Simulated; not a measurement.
# Timings for C3H12ClN3Si: PBE, CCSD(T) and more

C3H12ClN3Si has 20 atoms, and is taken here as neutral and with spin multiplicity 1. A run at the CCSD(T)/def2-SVP level (180 basis functions) finished in 72 s, on 4 threads of an Intel Xeon at 2.7 GHz, building on an earlier run. Every run below took under five minutes.

Neighbour distances include: Si–Cl 2.12 Å, Si–N 1.71 Å, C–N 1.45 Å, N–H 1.02 Å. Single points, run with an electronic-structure code. Settings: no search from other starts. Each one ran with 4 threads of an Intel Xeon at 2.7 GHz.

| Method | Basis | Energy (hartree) | Correlation energy (hartree) | HOMO–LUMO gap (eV) | Wall time | Notes |
| --- | --- | --- | --- | --- | --- | --- |
| PBE-D4 | def2-TZVP (332 functions) | −1035.07068 | – | 5.43 | 4.3 s | started from an earlier run |
| r²SCAN-D4 | def2-TZVP (332 functions) | −1035.54515 | – | 6.35 | 7.0 s | started from an earlier run |
| HF | 6-31G (104 functions) | −1032.26128 | – | 15.24 | 1.4 s |  |
| B3LYP-D4 | 6-31G (104 functions) | −1035.48962 | – | 7.61 | 2.6 s |  |
| CAM-B3LYP-D4 | def2-TZVP (332 functions) | −1035.66060 | – | 9.83 | 12 s | started from an earlier run |
| HSE06-D4 | def2-TZVP (332 functions) | −1035.13686 | – | 6.86 | 8.5 s | started from an earlier run |
| B2PLYP | def2-TZVP (332 functions) | −1035.25663 | – | – | 17 s | 16 frozen orbitals; started from an earlier run |
| MP2 | def2-TZVP (332 functions) | −1034.07547 | −1.43205 | – | 11 s | 16 frozen orbitals; started from an earlier run |
| RPA@PBE | def2-TZVP (332 functions) | −1034.89368 | −2.33743 | – | 15 s | 16 frozen orbitals; started from an earlier run |
| CCSD(T) | def2-SVP (180 functions) | −1033.34164 | −1.28284 | – | 72 s | 16 frozen orbitals; started from an earlier run |

On like hardware and at like settings, B3LYP-D4/6-31G took about 1.8 times as long as HF/6-31G. No ratio to HF/6-31G is drawn for the other higher levels, since the runs differ in settings.

The CCSD(T)/def2-SVP run was launched with `dft run in.yaml --threads 4 --pin off --events-out ev --progress --plain --max-ram 4787MiB`.

Each time is the wall time of a single run on a host shared with other jobs, which makes it rough. The times of the program are those of a development build of December 2026. The results hold for the settings shown, and need not be converged.
